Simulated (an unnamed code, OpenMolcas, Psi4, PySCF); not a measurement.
# The cost of calculations on CH3NO

CH3NO (SMILES C=NO) has 6 atoms, and is taken here as neutral and with spin multiplicity 1. A run at the CCSD(T)/def2-TZVP level (111 basis functions) took 29 s in the unnamed code, on 1 thread of an Arm Neoverse V1. Every run below took under ten minutes.

Neighbour distances: N–O 1.38 Å, C–N 1.26 Å, O–H 0.96 Å, C–H 1.08 to 1.09 Å. Single points, computed with the unnamed code. Settings: def2-TZVP (111 functions). Hardware for each run: 1 thread of an Arm Neoverse V1.

| Method | Energy (hartree) | Correlation energy (hartree) | HOMO–LUMO gap (eV) | Wall time | Notes |
| --- | --- | --- | --- | --- | --- |
| PBE | −169.69598 | – | 5.11 | 5.1 s |  |
| revPBE | −169.84124 | – | 5.13 | 5.1 s |  |
| r²SCAN | −169.79265 | – | 5.57 | 8.7 s |  |
| HF | −168.91707 | – | 14.77 | 3.3 s |  |
| B3LYP | −169.88893 | – | 7.05 | 5.7 s |  |
| HSE06 | −169.68458 | – | 6.78 | 6.0 s |  |
| PBE0 | −169.69274 | – | 7.58 | 5.7 s |  |
| B2PLYP | −169.75595 | – | – | 8.1 s | 3 frozen orbitals |
| MP2 | −169.51450 | −0.59744 | – | 3.6 s | 3 frozen orbitals |
| RPA@PBE | −169.81910 | −0.93680 | – | 10 s | 3 frozen orbitals |
| CCSD(T) | −169.55737 | −0.64030 | – | 29 s | 3 frozen orbitals |

With matching settings and hardware, B2PLYP took about 1.6 times as long as PBE, MP2 about 0.71 times and RPA@PBE about 2.0 times. A ratio under one can come from fewer iterations or a quieter host. No ratio to PBE is drawn for r²SCAN or CCSD(T), since the runs differ in settings. MP2 gives 93 % of the correlation energy of CCSD(T).

The geometry is the same as above. Single points, computed with Psi4 1.11. Settings: def2-TZVP (111 functions).

| Method | Energy (hartree) | Correlation energy (hartree) | HOMO–LUMO gap (eV) | Dipole (D) | Hardware | Notes |
| --- | --- | --- | --- | --- | --- | --- |
| PBE | −169.69598 | – | 5.11 | 0.12 | 1 thread, Intel Xeon Platinum 8488C (Sapphire Rapids) | also forces |
| r²SCAN | −169.79265 | – | 5.57 | 0.13 | 1 thread, Intel Xeon Platinum 8488C (Sapphire Rapids) | also forces |
| HF | −168.91707 | – | 14.77 | 0.49 | 1 thread, Intel Xeon 6975P-C (Granite Rapids) | also forces |
| B3LYP | −169.88893 | – | 7.05 | 0.17 | 1 thread, Intel Xeon 6975P-C (Granite Rapids) |  |
| B2PLYP | −169.75593 | – | – | – | 1 thread, Intel Xeon 6975P-C (Granite Rapids) | 3 frozen orbitals; density fitting for correlation |
| MP2 | −169.51450 | −0.59744 | – | – | 1 thread, Intel Xeon 6975P-C (Granite Rapids) | 3 frozen orbitals |
| MP3 | −169.52608 | −0.60902 | – | – | 1 thread, Intel Xeon Platinum 8375C (Ice Lake) | 3 frozen orbitals |
| CCSD(T) | −169.55737 | −0.64030 | – | – | 1 thread, Intel Xeon Platinum 8488C (Sapphire Rapids) | 3 frozen orbitals |

No ratio to PBE is drawn for the higher levels, since the runs differ in hardware or settings. MP2 gives 93 % of the correlation energy of CCSD(T).

The geometry is the same as above. Single points, computed with PySCF 2.14.0.

| Method | Basis | Energy (hartree) | Correlation energy (hartree) | HOMO–LUMO gap (eV) | Dipole (D) | Hardware | Notes |
| --- | --- | --- | --- | --- | --- | --- | --- |
| PBE | def2-TZVP (111 functions) | −169.69598 | – | 5.11 | 0.12 | 1 thread, Arm Neoverse V1 |  |
| r²SCAN | def2-TZVP (111 functions) | −169.79265 | – | 5.57 | 0.13 | 1 thread, Arm Neoverse V1 |  |
| B3LYP | def2-TZVP (111 functions) | −169.88893 | – | 7.05 | 0.17 | 1 thread, Arm Neoverse V1 |  |
| B2PLYP | def2-TZVP (111 functions) | −169.75595 | – | – | – | 1 thread, Arm Neoverse V1 | 3 frozen orbitals |
| MP2 | aug-cc-pVDZ (96 functions) | −169.38872 | −0.51346 | – | – | 1 thread, Arm Neoverse V2 | 3 frozen orbitals; also forces |
| CCSD(T) | def2-TZVP (111 functions) | −169.55737 | −0.64030 | – | – | 1 thread, Arm Neoverse V1 | 3 frozen orbitals |

The geometry is the same as above. Single points, computed with OpenMolcas 26.06. Settings: def2-TZVP (111 functions). Each run used 1 thread of an Arm Neoverse V2.

| Method | Energy (hartree) | Correlation energy (hartree) | HOMO–LUMO gap (eV) | Dipole (D) | Notes |
| --- | --- | --- | --- | --- | --- |
| PBE | −169.69598 | – | 5.11 | 0.12 | also forces |
| r²SCAN | −169.79265 | – | 5.57 | 0.13 | also forces |
| HF | −168.91707 | – | 14.77 | 0.49 | also forces |
| PBE0 | −169.69274 | – | 7.58 | 0.17 | also forces |
| B2PLYP | −169.75595 | – | – | – | 3 frozen orbitals |
| MP2 | −169.51450 | −0.59744 | – | – | 3 frozen orbitals |
| CCSD(T) | −169.55737 | −0.64030 | – | – | 3 frozen orbitals; Cholesky decomposition |

The CCSD(T)/def2-TZVP (unnamed code) run was launched with `dft run job.yaml --threads 1 --pin off --max-ram 3480MiB --events-out events.jsonl --progress --plain --runs-dir runs`.

Each time is the wall time of a single run on a shared host, where other jobs can slow it. The times of the unnamed code are those of a development build of December 2026. Unless noted, its times include a search for a lower state from other starts. The results hold for the settings shown, and need not be converged.
